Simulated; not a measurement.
# Timings for Sn3Ge: PBE, CCSD(T) and more

Sn3Ge has 4 atoms, and is taken here as neutral and with spin multiplicity 3, which need not be its ground state. A run at the CCSD(T)/def2-SVP level (110 basis functions) finished in 11 s, on 4 threads of an AMD EPYC 9R45 (Zen 5), building on an earlier run.

Neighbour distances: Sn–Sn 2.83 Å, Sn–Ge 2.58 to 2.96 Å. Single points, computed with an electronic-structure code. Settings: unrestricted; no search from other starts. Hardware for each run: 4 threads of an AMD EPYC 9R45 (Zen 5).

| Method | Basis | Energy (hartree) | Correlation energy (hartree) | Wall time | Notes |
| --- | --- | --- | --- | --- | --- |
| LDA | def2-TZVP (198 functions) | −2715.85199 | – | 1.3 s | core potential; started from an earlier run |
| PBE-D4 | def2-TZVP (198 functions) | −2719.68650 | – | 2.1 s | core potential; started from an earlier run |
| r²SCAN-D4 | def2-TZVP (198 functions) | −2720.21830 | – | 4.8 s | core potential; started from an earlier run |
| HF | STO-3G (99 functions) | −19941.60121 | – | 3.7 s |  |
| PBE0-D4 | def2-TZVP (198 functions) | −2719.74592 | – | 4.6 s | core potential; started from an earlier run |
| r²SCAN0-D4 | def2-TZVP (198 functions) | −2720.10892 | – | 7.0 s | core potential; started from an earlier run |
| MP2 | def2-TZVP (198 functions) | −2716.62792 | −1.15729 | 6.0 s | 21 frozen orbitals; core potential; started from an earlier run |
| CCSD(T) | def2-SVP (110 functions) | −2715.72986 | −0.54029 | 11 s | 21 frozen orbitals; core potential; started from an earlier run |

No ratio to PBE-D4/def2-TZVP is drawn for the higher levels, because of different settings or a start from an earlier run. ⟨S²⟩ of the unrestricted determinant reaches 2.77, against 2.00 for a pure spin state.

The CCSD(T)/def2-SVP run was launched with `dft run in.yaml --threads 4 --pin off --events-out ev --progress --plain --max-ram 4787MiB`.

Each time is the wall time of a single run on a shared host, where other jobs can slow it. The program was a development build of December 2026, and later builds may differ in speed. The results hold for the settings shown, and need not be converged.
